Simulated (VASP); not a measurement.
# SO2F2 at 2 levels of theory: results, times and hardware

The system is a crystal of composition SO2F2. A run at the r²SCAN level (20 atoms, 5×5×2 k mesh) needed 17 min in VASP, with 1 MPI rank on an AMD EPYC 7R13 (Zen 3).

Cell: 20 atoms, space group P4_12_12, edges of 5.117, 5.117 and 11.304 Å, angles of 90°, 14.80 Å³ per atom. Single points with forces, stress and field gradients, computed with VASP 6.6.1. Settings: a 5×5×2 k mesh; no spin polarisation. Each run used 1 MPI rank on an AMD EPYC 7R13 (Zen 3).
- PBE (plane waves to 520 eV with PAW (F, O, S)): 4.2 min; gap 6.24 eV, pressure 4.9 GPa, largest force 0.982 eV/Å
- r²SCAN (plane waves to 580 eV with PAW (F, O, S)): 17 min; gap 6.99 eV, pressure 0.0 GPa, largest force 0.031 eV/Å

No ratio is drawn from the two times, since the runs differ in settings. The time of r²SCAN includes a first step with PBE, which took 4.1 min. A busy host probably lengthened the run of r²SCAN.

Each step of the r²SCAN run was launched with `mpirun -np 1 vasp_std > vasp.out`.

Each time is the wall time of a single run on a host shared with other jobs, which makes it rough. Gaps are read on the k mesh, which can miss the band edges. The results hold for the settings shown, and need not be converged.
